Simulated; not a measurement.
# InF4 at 11 levels of theory: results, times and hardware

InF4 has 5 atoms, and is taken here with a charge of −1 and with spin multiplicity 1. A run at the CCSD(T)/def2-SVPD level (124 basis functions) took 19 s, on 4 threads of an Arm Neoverse V2, building on an earlier run. Every run below took under a minute.

Neighbour distances: In–F 2.00 Å. Single points, computed with an electronic-structure code. Settings: no search from other starts; core potential; started from an earlier run. Each one ran with 4 threads of an Arm Neoverse V2.

| Method | Basis | Energy (hartree) | Correlation energy (hartree) | HOMO–LUMO gap (eV) | Wall time | Notes |
| --- | --- | --- | --- | --- | --- | --- |
| BLYP-D4 | def2-TZVPD (216 functions) | −589.88199 | – | 5.28 | 2.1 s |  |
| PBE-D4 | def2-TZVPD (216 functions) | −589.56777 | – | 5.33 | 2.0 s | also forces |
| r²SCAN-D4 | def2-TZVPD (216 functions) | −589.84691 | – | 6.10 | 3.1 s |  |
| HF | def2-TZVPD (216 functions) | −587.36591 | – | 15.19 | 1.4 s |  |
| CAM-B3LYP-D4 | def2-TZVPD (216 functions) | −589.83955 | – | 10.44 | 2.9 s |  |
| HSE06-D4 | def2-TZVPD (216 functions) | −589.53482 | – | 7.38 | 2.7 s |  |
| PBE0-D4 | def2-TZVPD (216 functions) | −589.55251 | – | 8.14 | 2.8 s |  |
| PBE-QIDH | def2-TZVPD (216 functions) | −589.30916 | – | – | 4.7 s | 8 frozen orbitals |
| MP2 | def2-TZVPD (216 functions) | −588.68771 | −1.32178 | – | 2.7 s | 8 frozen orbitals |
| RPA@PBE | def2-TZVPD (216 functions) | −589.19833 | −1.92290 | – | 5.5 s | 8 frozen orbitals |
| CCSD(T) | def2-SVPD (124 functions) | −587.82284 | −0.93757 | – | 19 s | 8 frozen orbitals |

No ratio to PBE-D4/def2-TZVPD is drawn for the higher levels, since the runs differ in settings.

The CCSD(T)/def2-SVPD run was launched with `dft run in.yaml --threads 4 --pin off --events-out ev --progress --plain --max-ram 3916MiB`.

Each time is the wall time of a single run on a host shared with other jobs, which makes it rough. The program was a development build of December 2026, and later builds may differ in speed. Results belong to these settings; their convergence is not shown here.
